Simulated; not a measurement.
# C5H8ClF at 2 levels of theory: results, times and hardware

C5H8ClF (SMILES CC1CC(Cl)C1F) has 15 atoms, and is taken here as neutral and with spin multiplicity 1. A run at the r²SCAN-D4/def2-SVP level (142 basis functions) finished in 1.9 s, on 4 threads of an Arm Neoverse V1.

Neighbour distances: C–Cl 1.77 Å, C–F 1.36 Å, C–C 1.52 to 1.54 Å, C–H 1.09 to 1.10 Å. Single points, computed with an electronic-structure code. Each one ran with 4 threads of an Arm Neoverse V1.
- r²SCAN-D4 (def2-SVP, 142 functions; no search from other starts): 1.9 s; energy −754.80836 hartree
- HF (STO-3G, 47 functions): 0.20 s; energy −744.30771 hartree

No ratio is drawn from the two times, since the runs differ in settings.

The r²SCAN-D4/def2-SVP run was launched with `dft run input.yaml --threads 4 --pin off --max-ram 7830MiB --events-out events.jsonl --progress --plain --runs-dir runs`.

Times are wall-clock times, each measured once on a shared host, where other jobs can slow it. The times of the program are those of a development build of December 2026. Unless noted, its times include a search for a lower state from other starts. Results belong to these settings; their convergence is not shown here.
